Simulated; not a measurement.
# Sc2RuCo: results and run times by method

The system is a crystal of composition Sc2RuCo. A relaxation of cell and atoms at the r²SCAN level (4 atoms, 12×12×12 k mesh) needed 73 s, on 1 thread of an Intel Xeon Platinum 8259CL (Cascade Lake). Every run below took under five minutes.

Starting cell: 4 atoms, space group Fm-3m, edges of 4.462 Å, angles of 60°, 15.71 Å³ per atom. Relaxations of cell and atoms, run with an electronic-structure code. Settings: a 12×12×12 k mesh; no spin polarisation.

| Method | Basis | Relaxed volume (Å³/atom) | Gap (eV) | Wall time | Hardware |
| --- | --- | --- | --- | --- | --- |
| PBE | PAW, 420 eV | 15.88 | none | 37 s | 1 thread, Arm Neoverse V1 |
| r²SCAN | PAW, 500 eV | 15.62 | none | 73 s | 1 thread, Intel Xeon Platinum 8259CL (Cascade Lake) |

No ratio is drawn from the two times, since the runs differ in hardware and settings.

The r²SCAN run was launched with `dft run input.yaml --threads 1 --pin off --max-ram 2560MiB --backend cpu --events-out ev --progress --plain --runs-dir out`.

Each time is the wall time of a single run on a shared host, where other jobs can slow it. The program was a development build of December 2026, and later builds may differ in speed. Results belong to these settings; their convergence is not shown here.
